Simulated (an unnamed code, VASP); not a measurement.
# How long does r²SCAN take for MgSn2Se3?

The system is a crystal of composition MgSn2Se3. A relaxation of cell and atoms at the r²SCAN+rVV10 level (6 atoms, 6×6×6 k mesh) took 50 min in VASP, with 1 MPI rank on an Intel Xeon.

Starting cell: 6 atoms, space group P6/mmm, edges of 7.413, 7.413 and 3.658 Å, angles of 90°, 90° and 120°, 29.02 Å³ per atom. Relaxation of cell and atoms, computed with VASP 6.6.1. Settings: plane waves to 660 eV with PAW (Mg, Se, Sn_d); a 6×6×6 k mesh; no spin polarisation. r²SCAN+rVV10 took 50 min with 1 MPI rank on an Intel Xeon. Result: relaxed volume 29.60 Å³/atom, no gap.

The time of r²SCAN+rVV10 includes a first relaxation with PBE, which took 9.6 min.

Starting cell: 6 atoms, space group P1, edges of 7.453, 7.390 and 3.631 Å, angles of 89°, 90° and 120.7°, 28.67 Å³ per atom. Relaxation of cell and atoms, computed with the unnamed code. Further output: fields on a grid. Settings: plane waves to 420 eV with PAW; a 6×6×6 k mesh; no spin polarisation; PBEsol. Result: relaxed volume 24.64 Å³/atom, gap 0.06 eV.

Each step of the r²SCAN+rVV10 run was launched with `mpirun -np 1 vasp_std > vasp.out`.

Each time is the wall time of a single run on a shared host, where other jobs can slow it. The unnamed code was a development build of December 2026. Gaps are read on the k mesh, which can miss the band edges. The results hold for the settings shown, and need not be converged.
